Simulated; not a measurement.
# Timings for C2H2NS: PBE, CCSD(T) and more

C2H2NS (SMILES N=C1[CH-]S1) has 6 atoms, and is taken here with a charge of −1 and with spin multiplicity 1. A run at the CCSD(T)/def2-TZVPPD level (196 basis functions) took 76 s, on 2 threads of an Arm Neoverse V1.

Neighbour distances include: C–S 1.84 to 1.94 Å, C–N 1.27 Å, C–C 1.37 Å, N–H 1.02 Å. Single points, run with an electronic-structure code. Settings: def2-TZVPPD (196 functions). Hardware for each run: 2 threads of an Arm Neoverse V1.
- PBE-D4: 2.6 s; energy −530.05810 hartree
- r²SCAN-D4: 6.5 s; energy −530.27628 hartree
- B3LYP-D4: 4.2 s; energy −530.40327 hartree
- PBE0-D4: 3.6 s; energy −530.08375 hartree, HOMO–LUMO gap 3.88 eV
- ωB97M-V: 13 s; energy −530.30559 hartree
- CCSD(T) (8 frozen orbitals): 76 s; energy −529.62297 hartree, correlation energy −0.76766 hartree

On like hardware and at like settings, r²SCAN-D4 took about 2.5 times as long as PBE-D4, ωB97M-V about 4.9 times and CCSD(T) about 30 times.

The CCSD(T) run was launched with `dft run in.yaml --threads 2 --pin off --events-out ev --progress --plain --max-ram 4352MiB`.

Each time is the wall time of a single run on a host shared with other jobs, which makes it rough. The times of the program are those of a development build of December 2026. Unless noted, its times include a search for a lower state from other starts. Results belong to these settings; their convergence is not shown here.
